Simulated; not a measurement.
# ZnAlBSiNH5 at 2 levels of theory: results, times and hardware

ZnAlBSiNH5 has 10 atoms, and is taken here as neutral and with spin multiplicity 1. A geometry optimisation at the PBE0-D4/def2-TZVP level (214 basis functions) finished in 2.8 min, on 4 threads of an Intel Xeon Platinum 8175M (Skylake). Every run below took under five minutes.

Neighbour distances at the start include: Zn–Al 2.86 Å, Zn–B 2.01 Å, Al–N 1.80 Å, B–Si 1.86 Å. Geometry optimisations, run with an electronic-structure code.
- B3LYP (def2-SVP, 120 functions): 1.7 min on 2 threads of an Intel Xeon Platinum 8488C (Sapphire Rapids); energy −2393.49068 hartree, dipole 4.65 D
- PBE0-D4 (def2-TZVP, 214 functions): 2.8 min on 4 threads of an Intel Xeon Platinum 8175M (Skylake); energy −2393.35786 hartree, dipole 4.40 D

No ratio is drawn from the two times, since the runs differ in hardware and settings.

The PBE0-D4/def2-TZVP run was launched with `dft run in.yaml --threads 4 --pin off --events-out ev --progress --plain --max-ram 10444MiB`.

Each time is the wall time of a single run on a host shared with other jobs, which makes it rough. The program was a development build of December 2026, and later builds may differ in speed. Unless noted, its times include a search for a lower state from other starts. The results hold for the settings shown, and need not be converged.
